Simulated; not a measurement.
Timings for CHAlP: PBE, CCSDT(Q) and more

CHAlP has 4 atoms, and is taken here with a charge of +1 and with spin multiplicity 3, which need not be its ground state. A run at the CCSDT(Q)/cc-pVDZ level (55 basis functions) finished in 3.1 min, on 1 thread of an Arm Neoverse V2.

Neighbour distances: C–P 1.69 Å, Al–C 1.89 Å, Al–H 1.59 Å. Single points, run with an electronic-structure code. Each run used 1 thread of an Arm Neoverse V2.

Method         Basis                   Energy (hartree)  Correlation energy (hartree)  Wall time  Notes
PBE            cc-pVDZ (55 functions)  −621.70017        –                             6.0 s      unrestricted
r²SCAN         cc-pVDZ (55 functions)  −621.96720        –                             14 s       unrestricted; also forces
HF             cc-pVDZ (55 functions)  −620.71428        –                             4.5 s      unrestricted
B3LYP          cc-pVDZ (55 functions)  −622.08155        –                             4.6 s      unrestricted
BHLYP          cc-pVDZ (55 functions)  −622.01876        –                             5.5 s      unrestricted
CAM-B3LYP      cc-pVDZ (55 functions)  −622.01783        –                             6.5 s      unrestricted
B2PLYP         cc-pVDZ (55 functions)  −621.75344        –                             13 s       11 frozen orbitals; unrestricted
MP2            cc-pVDZ (55 functions)  −620.93071        −0.21643                      6.0 s      11 frozen orbitals; unrestricted; also forces
RPA@PBE        cc-pVDZ (55 functions)  −621.13952        −0.46070                      9.5 s      11 frozen orbitals; unrestricted
MRCISD+Q(2,4)  STO-3G (24 functions)   −613.76293        –                             1.2 s      restricted open-shell
CCSD(T)        cc-pVDZ (55 functions)  −621.00094        −0.28667                      6.5 s      11 frozen orbitals; unrestricted; no search from other starts
CCSDT(Q)       cc-pVDZ (55 functions)  −621.00708        −0.29280                      3.1 min    11 frozen orbitals; unrestricted

No ratio to PBE/cc-pVDZ is drawn for the higher levels, because of different settings or searches for a lower state. ⟨S²⟩ of the unrestricted determinant reaches 2.41, against 2.00 for a pure spin state. The T1 diagnostic reaches 0.083, so coupled cluster is less dependable here than usual.

The CCSDT(Q)/cc-pVDZ run was launched with:
    dft run in.yaml --threads 1 --pin off --events-out ev --progress --plain --max-ram 2393MiB

Times are wall-clock times, each measured once on a host shared with other jobs, which makes it rough. The program was a development build of December 2026, and later builds may differ in speed. Unless noted, its times include a search for a lower state from other starts. Results belong to these settings; their convergence is not shown here.
